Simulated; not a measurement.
V3N3: results and run times by method

V3N3 has 6 atoms, and is taken here with a charge of −1 and with spin multiplicity 2. A run at the PBE0-D4/def2-TZVPD level (255 basis functions) needed 2.2 min, on 4 threads of an Arm Neoverse V2.

Neighbour distances: V–V 2.09 to 2.40 Å, V–N 1.73 to 1.90 Å. Single points, run with an electronic-structure code. Settings: def2-TZVPD (255 functions); unrestricted; no search from other starts. Hardware for each run: 4 threads of an Arm Neoverse V2.

Method     Energy (hartree)  Wall time  Notes
PBE-D4     −2995.62008       33 s       started from an earlier run
r²SCAN-D4  −2996.24289       79 s       started from an earlier run
PBE0-D4    −2995.51486       2.2 min

No ratio to PBE-D4 is drawn for r²SCAN-D4 or PBE0-D4, because of different settings or a start from an earlier run. The highest filled level lies above zero in at least one run, where the extra charge is then held only by the finite basis. ⟨S²⟩ of the unrestricted determinant reaches 2.25, against 0.75 for a pure spin state.

The PBE0-D4 run was launched with:
    dft run in.yaml --threads 4 --pin off --events-out ev --progress --plain --max-ram 4787MiB

Times are wall-clock times, each measured once on a shared host, where other jobs can slow it. The program was a development build of December 2026, and later builds may differ in speed. Results belong to these settings; their convergence is not shown here.
